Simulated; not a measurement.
Timings for MgSiH4: PBE, CCSD(T) and more

MgSiH4 has 6 atoms, and is taken here as neutral and with spin multiplicity 1. A run at the CCSD(T)/def2-TZVPP level (130 basis functions) needed 9.0 s, on 2 threads of an Arm Neoverse V1. Every run below took under ten seconds.

Neighbour distances: Mg–Si 2.52 Å, Si–H 1.55 Å, H–H 0.75 Å. No bond of normal length joins MgSiH2 and H2, which come within 3.36 Å. Single points, run with an electronic-structure code. Settings: def2-TZVPP (130 functions). Hardware for each run: 2 threads of an Arm Neoverse V1.

Method     Energy (hartree)  Correlation energy (hartree)  HOMO–LUMO gap (eV)  Wall time  Notes
PBE-D4     −491.61514        –                             –                   1.0 s
r²SCAN-D4  −491.82746        –                             –                   2.1 s
B3LYP-D4   −491.94846        –                             –                   1.1 s
PBE0-D4    −491.65749        –                             3.41                1.1 s
ωB97M-V    −491.83736        –                             –                   4.9 s
CCSD(T)    −491.17698        −0.40936                      –                   9.0 s      6 frozen orbitals

At the same numerical settings on the same kind of machine, r²SCAN-D4 took about 2.1 times as long as PBE-D4, ωB97M-V about 4.9 times and CCSD(T) about 9.0 times.

The CCSD(T) run was launched with:
    dft run in.yaml --threads 2 --pin off --events-out ev --progress --plain --max-ram 4352MiB

Each time is the wall time of a single run on a shared host, where other jobs can slow it. The times of the program are those of a development build of December 2026. Unless noted, its times include a search for a lower state from other starts. Results belong to these settings; their convergence is not shown here.
